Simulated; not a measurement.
# The cost of calculations on CH4AlIn

CH4AlIn has 7 atoms, and is taken here as neutral and with spin multiplicity 1. A run at the r²SCAN-D4/def2-SVP level (78 basis functions) needed 2.4 s, on 1 thread of an Arm Neoverse V2. Every run below took under ten seconds.

Neighbour distances: In–C 2.35 Å, Al–H 1.69 Å, C–H 1.10 to 1.11 Å. No bond of normal length joins CH3In and AlH, which come within 2.39 Å. Single points, run with an electronic-structure code. Hardware for each run: 1 thread of an Arm Neoverse V2.

| Method | Basis | Energy (hartree) | Wall time | Notes |
| --- | --- | --- | --- | --- |
| r²SCAN-D4 | def2-SVP (78 functions) | −472.91258 | 2.4 s | no search from other starts; core potential |
| HF | STO-3G (45 functions) | −5961.46684 | 0.50 s |  |

No ratio is drawn from the two times, since the runs differ in settings.

The r²SCAN-D4/def2-SVP run was launched with `dft run input.yaml --threads 1 --pin off --max-ram 2610MiB --events-out events.jsonl --progress --plain --runs-dir runs`.

Each time is the wall time of a single run on a host shared with other jobs, which makes it rough. The program was a development build of December 2026, and later builds may differ in speed. Unless noted, its times include a search for a lower state from other starts. Results belong to these settings; their convergence is not shown here.
